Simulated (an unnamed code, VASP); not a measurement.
# KCdCl3 at 3 levels of theory: results, times and hardware

The system is a crystal of composition KCdCl3. A run at the HSE06 level (5 atoms, 4×4×4 k mesh) took 45 s in the unnamed code, on 4 threads of an Arm Neoverse V1.

Cell: 5 atoms, space group Pm-3m, edges of 5.191 Å, angles of 90°, 27.97 Å³ per atom. Single points with forces and stress, computed with the unnamed code. Settings: no spin polarisation.

| Method | Basis | k mesh | Gap (eV) | Pressure (GPa) | Wall time | Hardware | Notes |
| --- | --- | --- | --- | --- | --- | --- | --- |
| PBE | PAW, 420 eV | 6×6×6 | 1.86 | 1.2 | 1.7 s | 4 threads, Arm Neoverse V1 | also bands on a path |
| r²SCAN | PAW, 500 eV | 4×4×4 | 2.57 | 0.0 | 3.3 s | 2 threads, Arm Neoverse V2 |  |
| HSE06 | PAW, 420 eV | 4×4×4 | 3.23 | 0.5 | 45 s | 4 threads, Arm Neoverse V1 | also bands on a path |

No ratio to PBE is drawn for r²SCAN or HSE06, since the runs differ in hardware or settings.

Starting cell: 5 atoms, space group Pm-3m, edges of 5.046 Å, angles of 90°, 25.69 Å³ per atom. Relaxation of cell and atoms, computed with VASP 6.6.1. Settings: plane waves to 550 eV with PAW (Cd, Cl, K_sv); a 6×6×6 k mesh; no spin polarisation. r²SCAN result: relaxed volume 28.09 Å³/atom, gap 2.54 eV.

The HSE06 run was launched with `dft run input.yaml --threads 4 --pin off --max-ram 4608MiB --backend cpu --events-out ev --progress --plain --runs-dir out`.

Each time is the wall time of a single run on a shared host, where other jobs can slow it. The unnamed code was a development build of December 2026, and later builds may differ in speed. Gaps are read on the k mesh, which can miss the band edges. Results belong to these settings; their convergence is not shown here.
